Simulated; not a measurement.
# The cost of calculations on Si63C63Se

The system is a supercell of composition Si63C63Se with a charge of +1 per cell. A run at the HSE06 level (127 atoms, 1×1×1 shifted k mesh) took 60 s, on one NVIDIA H100 GPU and 4 threads of an AMD EPYC 7R13 (Zen 3), building on an earlier run. Every run below took under five minutes.

Cell: 127 atoms, edges of 12.388 Å, angles of 60°, 10.58 Å³ per atom. Single points with forces, computed with an electronic-structure code. Settings: spin-polarised; total moment held. Each one ran with one NVIDIA H100 GPU and 4 threads of an AMD EPYC 7R13 (Zen 3).

| Method | Basis | k mesh | Gap (eV) | Largest force (eV/Å) | Net moment (μB) | Wall time | Notes |
| --- | --- | --- | --- | --- | --- | --- | --- |
| PBE | PAW (an earlier set), 420 eV | 2×2×2 shifted | 0.62 | 0.122 | 1.00 | 27 s | started from an earlier run; also populations, field gradients and analysis of states |
| r²SCAN | PAW (an earlier set), 500 eV | 2×2×2 shifted | 1.27 | 0.487 | 1.00 | 11 s |  |
| HSE06 | PAW (an earlier set), 420 eV | 1×1×1 shifted | – | 0.513 | – | 60 s | started from an earlier run; also populations, field gradients and analysis of states |

No ratio to PBE is drawn for r²SCAN or HSE06, since the runs differ in settings. At one k point in this cell, the results of HSE06 may be off.

Times are wall-clock times, each measured once on a host shared with other jobs, which makes it rough. Other jobs may have used the GPU too. The program was a development build of December 2026, and later builds may differ in speed. With spin, its times can include a search for a lower state. Gaps lie between the cell's highest filled and lowest empty level on the k mesh. Results belong to these settings; their convergence is not shown here.
